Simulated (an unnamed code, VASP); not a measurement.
# The cost of calculations on MnPtGa

The system is a crystal of composition MnPtGa. A run at the r²SCAN+U level (6 atoms, 9×9×6 k mesh) finished in 13 min in VASP, with 4 MPI ranks on an AMD EPYC 7R13 (Zen 3).

Starting cell: 6 atoms, space group P6_3/mmc, edges of 4.325, 4.325 and 5.586 Å, angles of 90°, 90° and 120°, 15.08 Å³ per atom. Relaxation of cell and atoms, run with the unnamed code. Further output: populations. Settings: plane waves to 420 eV with PAW; a 12×12×8 k mesh; spin-polarised; PBE. Result: relaxed volume 15.11 Å³/atom, no gap.

Another cell: 6 atoms, space group P6_3/mmc, edges of 4.288, 4.288 and 5.524 Å, angles of 90°, 90° and 120°, 14.66 Å³ per atom. Single point with forces and stress, computed with VASP 6.6.1. Settings: plane waves to 550 eV with PAW (Ga_d, Mn_pv, Pt); a 9×9×6 k mesh; no spin polarisation. r²SCAN+U (U = 5.03 eV on Pt) took 13 min with 4 MPI ranks on an AMD EPYC 7R13 (Zen 3). Result: no gap, pressure −15.7 GPa.

The time of r²SCAN+U includes a first step with PBE, which took 3.3 min. A busy host probably lengthened the run of r²SCAN+U.

Each step of the r²SCAN+U run was launched with `mpirun -np 4 vasp_std > vasp.out`.

Each time is the wall time of a single run on a host shared with other jobs, which makes it rough. The unnamed code was a development build of December 2026. Some runs may not have reached the lowest state. The results hold for the settings shown, and need not be converged.
